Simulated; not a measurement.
# CF8O9Si6: results and run times by method

CF8O9Si6 has 24 atoms, and is taken here with a charge of −1 and with spin multiplicity 2. A run at the B3LYP-D4/def2-SVP level (360 basis functions) took 41 s, on 8 threads of an Arm Neoverse V1, building on an earlier run.

Neighbour distances: Si–F 1.59 Å, Si–O 1.64 to 1.65 Å, Si–C 1.90 Å, C–F 1.34 to 1.35 Å. Single points, computed with an electronic-structure code. Settings: def2-SVP (360 functions); unrestricted; no search from other starts. Each one ran with 8 threads of an Arm Neoverse V1.
- PBE-D4 (started from an earlier run): 24 s; energy −3248.00425 hartree
- B3LYP-D4 (started from an earlier run): 41 s; energy −3250.48645 hartree
- PBE0-D4: 38 s; energy −3248.15045 hartree

No ratio to PBE-D4 is drawn for B3LYP-D4 or PBE0-D4, because of different settings or a start from an earlier run. The highest filled level lies above zero in at least one run, where the extra charge is then held only by the finite basis.

The starting geometry is the same as above. Geometry optimisation, run with an electronic-structure code. Settings: def2-SVP (360 functions); unrestricted; no search from other starts. r²SCAN-D4 took 4.6 min on 8 threads of an Arm Neoverse V1. Result: energy −3249.60767 hartree.

The B3LYP-D4 run was launched with `dft run in.yaml --threads 8 --pin off --events-out ev --progress --plain --max-ram 19148MiB`.

Each time is the wall time of a single run on a shared host, where other jobs can slow it. The program was a development build of December 2026, and later builds may differ in speed. The results hold for the settings shown, and need not be converged.
